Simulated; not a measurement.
# C5H9NS: results and run times by method

C5H9NS (SMILES S=C1CCCCN1) has 16 atoms, and is taken here as neutral and with spin multiplicity 1. A run at the CCSD(T)/def2-SVP level (147 basis functions) needed 28 s, on 4 threads of an Arm Neoverse V2.

Neighbour distances include: C–S 1.65 Å, C–N 1.34 to 1.45 Å, C–C 1.51 to 1.52 Å, N–H 1.02 Å. Single points, computed with an electronic-structure code. Hardware for each run: 4 threads of an Arm Neoverse V2.
- MP2 (def2-TZVPP, 354 functions; 11 frozen orbitals): 9.0 s; energy −647.88366 hartree, correlation energy −1.21358 hartree
- CCSD(T) (def2-SVP, 147 functions; 11 frozen orbitals): 28 s; energy −647.34682 hartree, correlation energy −1.08717 hartree

No ratio is drawn from the two times, since the runs differ in settings.

Another geometry was used too. Neighbour distances include: C–S 1.64 Å, C–N 1.34 to 1.44 Å, C–C 1.50 to 1.54 Å, N–H 1.01 Å. Single point, computed with an electronic-structure code. Settings: def2-SVP (147 functions); no search from other starts. r²SCAN-D4 took 2.1 s on 4 threads of an Arm Neoverse V2. Result: energy −648.42121 hartree.

The CCSD(T)/def2-SVP run was launched with `dft run input.yaml --threads 4 --pin off --max-ram 7830MiB --events-out events.jsonl --progress --plain --runs-dir runs`.

Times are wall-clock times, each measured once on a shared host, where other jobs can slow it. The program was a development build of December 2026, and later builds may differ in speed. Unless noted, its times include a search for a lower state from other starts. Results belong to these settings; their convergence is not shown here.
